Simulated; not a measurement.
# What r²SCAN and CCSD(T) cost for LiBSiH2I

LiBSiH2I has 6 atoms, and is taken here with a charge of +1 and with spin multiplicity 1. A run at the CCSD(T)/def2-TZVP level (144 basis functions) finished in 77 s, on 1 thread of an Intel Xeon at 2.5 GHz (Skylake/Cascade Lake).

Neighbour distances include: Si–I 2.57 Å, B–I 2.67 Å, Li–I 2.82 Å, B–Si 1.96 Å. Single points, run with an electronic-structure code. Settings: core potential. Hardware for each run: 1 thread of an Intel Xeon at 2.5 GHz (Skylake/Cascade Lake).
- PBE0 (def2-TZVPD, 174 functions; also forces): 17 s; energy −620.38694 hartree, HOMO–LUMO gap 3.97 eV
- CCSD(T) (def2-TZVP, 144 functions; 10 frozen orbitals): 77 s; energy −619.43955 hartree, correlation energy −0.75030 hartree

No cost ratio is given, since the runs differ in settings.

Another geometry was used too. Neighbour distances include: Si–I 2.78 Å, B–I 2.41 Å, Li–I 2.98 Å, B–Si 1.95 Å. Single point, computed with an electronic-structure code. Settings: def2-SVP (77 functions); no search from other starts; core potential. r²SCAN-D4 took 5.1 s on 1 thread of an Intel Xeon at 2.5 GHz (Skylake/Cascade Lake). Result: energy −620.46318 hartree.

The CCSD(T)/def2-TZVP run was launched with `dft run input.yaml --threads 1 --pin off --max-ram 2610MiB --events-out events.jsonl --progress --plain --runs-dir runs`.

Each time is the wall time of a single run on a shared host, where other jobs can slow it. The program was a development build of December 2026, and later builds may differ in speed. Unless noted, its times include a search for a lower state from other starts. The results hold for the settings shown, and need not be converged.
